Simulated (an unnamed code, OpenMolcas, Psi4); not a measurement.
# AlSiH4O: results and run times by method

AlSiH4O has 7 atoms, and is taken here with a charge of +1 and with spin multiplicity 1. A run at the CCSD(T)/aug-cc-pVDZ level (113 basis functions) needed 29 s in the unnamed code, on 1 thread of an Arm Neoverse V1.

Neighbour distances: Si–O 1.63 Å, Al–O 1.69 Å, Si–H 1.49 Å, Al–H 1.61 Å. Single points, run with the unnamed code. Settings: aug-cc-pVDZ (113 functions). Each run used 1 thread of an Arm Neoverse V1.

| Method | Energy (hartree) | Correlation energy (hartree) | HOMO–LUMO gap (eV) | Wall time | Notes |
| --- | --- | --- | --- | --- | --- |
| PBE | −608.91144 | – | 1.34 | 11 s |  |
| SVWN5 | −606.50428 | – | 1.30 | 8.7 s |  |
| r²SCAN | −609.19403 | – | 1.69 | 21 s |  |
| HF | −607.81457 | – | 9.01 | 5.4 s |  |
| B3LYP | −609.33346 | – | 2.73 | 14 s |  |
| PBE0 | −608.96406 | – | 3.17 | 12 s |  |
| ωB97M-V | −609.22256 | – | 7.15 | 1.8 min |  |
| B2PLYP | −608.98626 | – | – | 21 s | 11 frozen orbitals |
| MP2 | −608.17011 | −0.35554 | – | 6.6 s | 11 frozen orbitals |
| RPA@PBE | −608.39721 | −0.62638 | – | 22 s | 11 frozen orbitals |
| CCSD(T) | −608.21483 | −0.40025 | – | 29 s | 11 frozen orbitals |

At the same numerical settings on the same kind of machine, PBE0 took about 1.1 times as long as PBE, B2PLYP about 1.9 times and MP2 about 0.60 times. A ratio under one can come from fewer iterations or a quieter host. No ratio to PBE is drawn for ωB97M-V, RPA@PBE or CCSD(T), because of different settings, searches for a lower state or possibly different loads on the hosts. MP2 gives 89 % of the correlation energy of CCSD(T).

The geometry is the same as above. Single points, run with OpenMolcas 26.06. Settings: aug-cc-pVDZ (113 functions). Each one ran with 1 thread of an Intel Xeon 6975P-C (Granite Rapids).

| Method | Energy (hartree) | Correlation energy (hartree) | HOMO–LUMO gap (eV) | Notes |
| --- | --- | --- | --- | --- |
| PBE | −608.91144 | – | 1.34 |  |
| r²SCAN | −609.19405 | – | 1.69 |  |
| HF | −607.81457 | – | 9.01 |  |
| B3LYP | −609.33346 | – | 2.73 |  |
| B2PLYP | −608.98626 | – | – | 11 frozen orbitals |
| MP2 | −608.17011 | −0.35554 | – | 11 frozen orbitals |
| CCSD(T) | −608.21483 | −0.40025 | – | 11 frozen orbitals; Cholesky decomposition |

The geometry is the same as above. Single points, run with Psi4 1.11. Settings: aug-cc-pVDZ (113 functions).

| Method | Energy (hartree) | Correlation energy (hartree) | HOMO–LUMO gap (eV) | Hardware | Notes |
| --- | --- | --- | --- | --- | --- |
| r²SCAN | −609.19397 | – | 1.69 | 1 thread, Intel Xeon Platinum 8259CL (Cascade Lake) | also forces |
| HF | −607.81457 | – | 9.01 | 1 thread, Intel Xeon Platinum 8259CL (Cascade Lake) | also forces |
| B3LYP | −609.33346 | – | 2.73 | 1 thread, Intel Xeon Platinum 8259CL (Cascade Lake) | also forces |
| B2PLYP | −608.98625 | – | – | 1 thread, Intel Xeon 6975P-C (Granite Rapids) | 11 frozen orbitals; density fitting for correlation |
| MP2 | −608.17011 | −0.35554 | – | 1 thread, Intel Xeon Platinum 8259CL (Cascade Lake) | 11 frozen orbitals |

No ratio to r²SCAN is drawn for B3LYP, B2PLYP or MP2, since the runs differ in hardware or settings.

The CCSD(T) (unnamed code) run was launched with `dft run run.yaml --threads 1 --pin off --max-ram 3480MiB --events-out events.jsonl --progress --plain --runs-dir runs`.

Each time is the wall time of a single run on a host shared with other jobs, which makes it rough. The times of the unnamed code are those of a development build of December 2026. Unless noted, its times include a search for a lower state from other starts. The results hold for the settings shown, and need not be converged.
